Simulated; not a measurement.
Timings for C2H4Li: PBE, CCSD(T) and more

C2H4Li (SMILES [Li][CH-]C) has 7 atoms, and is taken here with a charge of −1 and with spin multiplicity 1. A run at the CCSD(T)/def2-TZVPPD level (164 basis functions) took 51 s, on 2 threads of an Arm Neoverse V1. Every run below took under a minute.

Neighbour distances: C–C 1.51 Å, Li–C 1.95 Å, C–H 1.10 to 1.11 Å. Single points, run with an electronic-structure code. Settings: def2-TZVPPD (164 functions). Hardware for each run: 2 threads of an Arm Neoverse V1.

Method     Energy (hartree)  Correlation energy (hartree)  HOMO–LUMO gap (eV)  Wall time  Notes
PBE-D4     −85.93363         –                             –                   6.5 s
r²SCAN-D4  −86.00262         –                             –                   14 s
B3LYP-D4   −86.08306         –                             –                   3.4 s
PBE0-D4    −85.93776         –                             0.97                3.4 s
ωB97M-V    −85.98820         –                             –                   21 s
CCSD(T)    −85.88063         −0.49365                      –                   51 s       2 frozen orbitals

With matching settings and hardware, r²SCAN-D4 took about 2.1 times as long as PBE-D4, ωB97M-V about 3.2 times and CCSD(T) about 7.8 times. The highest filled level lies above zero in at least one run, where the extra charge is then held only by the finite basis. The T1 diagnostic reaches 0.052, so coupled cluster is less dependable here than usual.

The CCSD(T) run was launched with:
    dft run in.yaml --threads 2 --pin off --events-out ev --progress --plain --max-ram 4352MiB

Times are wall-clock times, each measured once on a host shared with other jobs, which makes it rough. The program was a development build of December 2026, and later builds may differ in speed. Unless noted, its times include a search for a lower state from other starts. The results hold for the settings shown, and need not be converged.
